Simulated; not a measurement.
# GeSiHF3 at 2 levels of theory: results, times and hardware

GeSiHF3 (SMILES F[Si](F)(F)[GeH]) has 6 atoms, and is taken here as neutral and with spin multiplicity 3, which need not be its ground state. A run at the PBE0/def2-TZVPD level (226 basis functions) finished in 14 s, on 1 thread of an Intel Xeon 6975P-C (Granite Rapids).

Neighbour distances: Ge–Si 2.47 Å, Si–F 1.61 Å, Ge–H 1.61 Å. Single point, computed with an electronic-structure code. Settings: def2-TZVPD (226 functions); unrestricted. PBE0 took 14 s on 1 thread of an Intel Xeon 6975P-C (Granite Rapids). Result: energy −2666.22815 hartree.

Another geometry was used too. Neighbour distances: Ge–Si 2.39 Å, Si–F 1.60 Å, Ge–H 1.60 Å. Single point, computed with an electronic-structure code. Settings: def2-SVP (97 functions); unrestricted; no search from other starts. r²SCAN-D4 took 3.0 s on 1 thread of an Intel Xeon 6975P-C (Granite Rapids). Result: energy −2665.97974 hartree.

The PBE0/def2-TZVPD run was launched with `dft run input.yaml --threads 1 --pin off --max-ram 2610MiB --events-out events.jsonl --progress --plain --runs-dir runs`.

Times are wall-clock times, each measured once on a shared host, where other jobs can slow it. The times of the program are those of a development build of December 2026. Unless noted, its times include a search for a lower state from other starts. The results hold for the settings shown, and need not be converged.
